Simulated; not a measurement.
# C3H6N2SSi at 3 levels of theory: results, times and hardware

C3H6N2SSi (SMILES [SiH3]c1cncn1S) has 13 atoms, and is taken here as neutral and with spin multiplicity 1. A run at the CCSD(T)/def2-SVP level (136 basis functions) needed 37 s, on 2 threads of an Arm Neoverse V2. Every run below took under a minute.

Neighbour distances include: N–S 1.71 Å, Si–C 1.86 Å, C–N 1.30 to 1.39 Å, C–C 1.38 Å. Single points, run with an electronic-structure code. Each one ran with 2 threads of an Arm Neoverse V2.

| Method | Basis | Energy (hartree) | Correlation energy (hartree) | Wall time | Notes |
| --- | --- | --- | --- | --- | --- |
| MP2 | def2-TZVPP (323 functions) | −913.70763 | −1.17457 | 16 s | 15 frozen orbitals |
| CCSD(T) | def2-SVP (136 functions) | −913.07684 | −1.03890 | 37 s | 15 frozen orbitals |

No cost ratio is given, since the runs differ in settings.

Another geometry was used too. Neighbour distances include: N–S 1.70 Å, Si–C 1.87 Å, C–N 1.30 to 1.38 Å, C–C 1.37 Å. Single point, computed with an electronic-structure code. Settings: def2-SVP (136 functions); no search from other starts. r²SCAN-D4 took 3.0 s on 2 threads of an Arm Neoverse V2. Result: energy −914.52417 hartree, HOMO–LUMO gap 4.86 eV.

The CCSD(T)/def2-SVP run was launched with `dft run input.yaml --threads 2 --pin off --max-ram 5220MiB --events-out events.jsonl --progress --plain --runs-dir runs`.

Times are wall-clock times, each measured once on a host shared with other jobs, which makes it rough. The program was a development build of December 2026, and later builds may differ in speed. Unless noted, its times include a search for a lower state from other starts. The results hold for the settings shown, and need not be converged.
